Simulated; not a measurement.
# What HF and r²SCAN cost for CHNaSiTe

CHNaSiTe (SMILES C1=[Si+][Na-][Te]1) has 5 atoms, and is taken here as neutral and with spin multiplicity 3, which need not be its ground state. A run at the r²SCAN-D4/def2-SVP level (78 basis functions) took 6.0 s, on 1 thread of an Arm Neoverse V1. Every run below took under ten seconds.

Neighbour distances include: Na–Te 3.05 Å, C–Te 2.07 Å, Na–Si 2.78 Å, Si–C 1.80 Å. Single points, computed with an electronic-structure code. Settings: unrestricted. Each one ran with 1 thread of an Arm Neoverse V1.
- r²SCAN-D4 (def2-SVP, 78 functions; no search from other starts; core potential): 6.0 s; energy −758.30463 hartree
- HF (STO-3G, 51 functions): 3.3 s; energy −7030.49763 hartree

No cost ratio is given, since the runs differ in settings.

The r²SCAN-D4/def2-SVP run was launched with `dft run input.yaml --threads 1 --pin off --max-ram 2610MiB --events-out events.jsonl --progress --plain --runs-dir runs`.

Each time is the wall time of a single run on a host shared with other jobs, which makes it rough. The program was a development build of December 2026, and later builds may differ in speed. Unless noted, its times include a search for a lower state from other starts. Results belong to these settings; their convergence is not shown here.
